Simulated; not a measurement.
# K6YNb8O24: results and run times by method

The system is a supercell of composition K6YNb8O24. A run at the HSE06 level (39 atoms, 1×1×1 shifted k mesh) finished in 21 s, on one NVIDIA GB300 GPU and 8 threads of an Arm Neoverse V2. Every run below took under a minute.

Cell: 39 atoms, edges of 7.973 Å, angles of 90°, 13.00 Å³ per atom. Single points with forces, populations and analysis of states, computed with an electronic-structure code. Settings: a 1×1×1 shifted k mesh; spin-polarised; symmetry off. Hardware for each run: one NVIDIA GB300 GPU and 8 threads of an Arm Neoverse V2.

| Method | Basis | Gap (eV) | Largest force (eV/Å) | Net moment (μB) | Wall time |
| --- | --- | --- | --- | --- | --- |
| r²SCAN | PAW, 500 eV | 0.42 | 0.220 | 1.00 | 7.0 s |
| HSE06 | PAW, 420 eV | 1.01 | 0.355 | 1.00 | 21 s |

No ratio is drawn from the two times, since the runs differ in settings. At one k point in this cell, the results of HSE06 may be off.

The HSE06 run was launched with `dft run in.yaml --threads 8 --pin off --max-ram 118750MiB --runs-dir r --events-out ev --progress --plain --backend cuda --devices 0,`.

Each time is the wall time of a single run on a host shared with other jobs, which makes it rough. Other jobs may have used the GPU too. The times of the program are those of a development build of December 2026. With spin, its times can include a search for a lower state. Gaps lie between the cell's highest filled and lowest empty level on the k mesh. The 1×1×1 mesh is coarse, and a denser one would cost more. Results belong to these settings; their convergence is not shown here.
